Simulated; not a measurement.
# Timings for C12H32Ga2N2: PBE, PBE0 and more

C12H32Ga2N2 has 48 atoms, and is taken here as neutral and with spin multiplicity 3, which need not be its ground state. A run at the PBE0-D4/def2-TZVP level (722 basis functions) finished in 32 s, on one NVIDIA H100 GPU and 2 threads of an AMD EPYC 7R13 (Zen 3). Every run below took under a minute.

Neighbour distances include: Ga–Ga 2.91 Å, Ga–N 2.04 to 2.05 Å, Ga–C 1.99 Å, C–N 1.46 to 1.47 Å. Single points, computed with an electronic-structure code. Settings: def2-TZVP (722 functions); unrestricted; no search from other starts; density fitting. Hardware for each run: one NVIDIA H100 GPU and 2 threads of an AMD EPYC 7R13 (Zen 3).

| Method | Energy (hartree) | Wall time | Notes |
| --- | --- | --- | --- |
| PBE-D4 | −4434.49710 | 41 s | started from an earlier run |
| r²SCAN-D4 | −4435.47885 | 32 s | started from an earlier run |
| PBE0-D4 | −4434.64857 | 32 s |  |

No ratio to PBE-D4 is drawn for r²SCAN-D4 or PBE0-D4, because of different settings or a start from an earlier run.

The PBE0-D4 run was launched with `dft run in.yaml --threads 2 --pin off --events-out ev --progress --plain --max-ram 32768MiB --backend cuda --devices 0, --max-vram 18GiB`.

Each time is the wall time of a single run on a host shared with other jobs, which makes it rough. Other jobs may have used the GPU too. The times of the program are those of a development build of December 2026. Results belong to these settings; their convergence is not shown here.
